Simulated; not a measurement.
# The cost of calculations on Na2CrO4

The system is a crystal of composition Na2CrO4. A run at the r²SCAN level (14 atoms, 4×4×3 k mesh) finished in 35 s, on 1 thread of an Arm Neoverse V1. Every run below took under a minute.

Cell: 14 atoms, space group Cmcm, edges of 5.411, 5.411 and 7.074 Å, angles of 90°, 90° and 114.9°, 13.42 Å³ per atom. Single points with forces and stress, run with an electronic-structure code. Settings: no spin polarisation.

| Method | Basis | k mesh | Gap (eV) | Pressure (GPa) | Largest force (eV/Å) | Wall time | Hardware | Notes |
| --- | --- | --- | --- | --- | --- | --- | --- | --- |
| PBE | PAW, 420 eV | 4×4×4 | 2.79 | 3.4 | 0.144 | 11 s | 1 thread, Arm Neoverse V2 |  |
| r²SCAN | PAW, 500 eV | 4×4×3 | 3.05 | −0.8 | 0.396 | 35 s | 1 thread, Arm Neoverse V1 | also populations and field gradients |

No cost ratio is given, since the runs differ in hardware and settings.

The r²SCAN run was launched with `dft run input.yaml --threads 1 --pin off --max-ram 2560MiB --backend cpu --events-out ev --progress --plain --runs-dir out`.

Each time is the wall time of a single run on a host shared with other jobs, which makes it rough. The program was a development build of December 2026, and later builds may differ in speed. Gaps are read on the k mesh, which can miss the band edges. Results belong to these settings; their convergence is not shown here.
